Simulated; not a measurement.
# The cost of calculations on BaZnSi

The system is a crystal of composition BaZnSi. A run at the r²SCAN level (6 atoms, 9×9×4 k mesh) needed 2.8 min, on 1 thread of an Arm Neoverse V1. Every run below took under five minutes.

Cell: 6 atoms, space group P6_3/mmc, edges of 4.372, 4.372 and 9.840 Å, angles of 90°, 90° and 120°, 27.15 Å³ per atom. Single points with forces, stress, bands on a path, DOS, Bader charges and populations, computed with an electronic-structure code. Settings: a 9×9×4 k mesh; no spin polarisation. Hardware for each run: 1 thread of an Arm Neoverse V1.
- LDA (plane waves to 420 eV with PAW; also fields on a grid): 2.0 min; no gap, pressure −3.7 GPa
- PBE (plane waves to 420 eV with PAW; also fields on a grid): 2.1 min; no gap, pressure 0.0 GPa
- r²SCAN (plane waves to 500 eV with PAW): 2.8 min; no gap, pressure −0.5 GPa

No ratio to PBE is drawn for r²SCAN, since the runs differ in settings.

The r²SCAN run was launched with `dft run input.yaml --threads 1 --pin off --max-ram 2560MiB --backend cpu --events-out ev --progress --plain --runs-dir out`.

Times are wall-clock times, each measured once on a shared host, where other jobs can slow it. The program was a development build of December 2026, and later builds may differ in speed. Results belong to these settings; their convergence is not shown here.
